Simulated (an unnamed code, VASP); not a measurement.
# In3Al3N6 at 3 levels of theory: results, times and hardware

The system is an interface cell of composition In3Al3N6. A run at the HSE06 level (12 atoms, 4×4×1 k mesh) finished in 24 min in VASP, with 1 MPI rank on an Intel Xeon.

Cell: 12 atoms, edges of 3.537, 3.537 and 15.213 Å, angles of 90°, 90° and 120°. Single points with forces and stress, computed with VASP 6.6.1. Settings: no spin polarisation.
- PBEsol (plane waves to 520 eV with PAW (Al, In_d, N); 6×6×1 mesh): 56 s with 1 MPI rank on an AMD EPYC (Zen 5); gap 0.50 eV, largest force 0.020 eV/Å
- r²SCAN (plane waves to 580 eV with PAW (Al, In_d, N); 4×4×1 mesh): 6.3 min with 1 MPI rank on an Intel Xeon (Emerald Rapids); gap 0.79 eV, largest force 0.215 eV/Å
- HSE06 (plane waves to 520 eV with PAW (Al, In_d, N); 4×4×1 mesh; PRECFOCK = Fast): 24 min with 1 MPI rank on an Intel Xeon; gap 1.41 eV, largest force 0.272 eV/Å

No ratio to PBEsol is drawn for r²SCAN or HSE06, since the runs differ in hardware and settings. The times of r²SCAN and HSE06 include a first step with PBE, which took 98 s and 40 s.

The cell is the same as above. Single points with forces, populations and analysis of states, run with the unnamed code. Settings: a 4×4×1 k mesh; no spin polarisation. Each one ran with one NVIDIA GB300 GPU and 8 threads of an Arm Neoverse V2.
- r²SCAN (plane waves to 500 eV with PAW): gap 0.78 eV, largest force 0.207 eV/Å
- HSE06 (plane waves to 420 eV with PAW): gap 1.42 eV, largest force 0.272 eV/Å

Each step of the HSE06 (VASP) run was launched with `mpirun -np 1 vasp_std > vasp.out`.

Times are wall-clock times, each measured once on a shared host, where other jobs can slow it. Gaps lie between the cell's highest filled and lowest empty level on the k mesh. The results hold for the settings shown, and need not be converged.
